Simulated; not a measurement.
# The cost of calculations on SnGe63

The system is a supercell of composition SnGe63. A run at the r²SCAN level (64 atoms, 2×2×2 k mesh) needed 86 s, on 8 threads of an Intel Xeon Platinum 8488C (Sapphire Rapids). Every run below took under five minutes.

Starting cell: 64 atoms, edges of 11.360 Å, angles of 90°, 22.91 Å³ per atom. Relaxation of cell and atoms, computed with an electronic-structure code. Settings: plane waves to 420 eV with PAW; a 3×3×3 k mesh; no spin polarisation. PBEsol took 99 s on 8 threads of an AMD EPYC 9R45 (Zen 5). Result: relaxed volume 23.03 Å³/atom, no gap.

Another structure of this composition: 64 atoms, edges of 11.342 Å, angles of 90°, 22.80 Å³ per atom. Single point with analysis of states, computed with an electronic-structure code. Settings: plane waves to 500 eV with PAW; a 2×2×2 k mesh; no spin polarisation. r²SCAN took 86 s on 8 threads of an Intel Xeon Platinum 8488C (Sapphire Rapids). Result: gap 0.35 eV.

The r²SCAN run was launched with `dft run input.yaml --threads 8 --pin off --max-ram 16384MiB --backend cpu --events-out ev --progress --plain --runs-dir out`.

Times are wall-clock times, each measured once on a shared host, where other jobs can slow it. The program was a development build of December 2026, and later builds may differ in speed. Gaps lie between the cell's highest filled and lowest empty level on the k mesh. The results hold for the settings shown, and need not be converged.
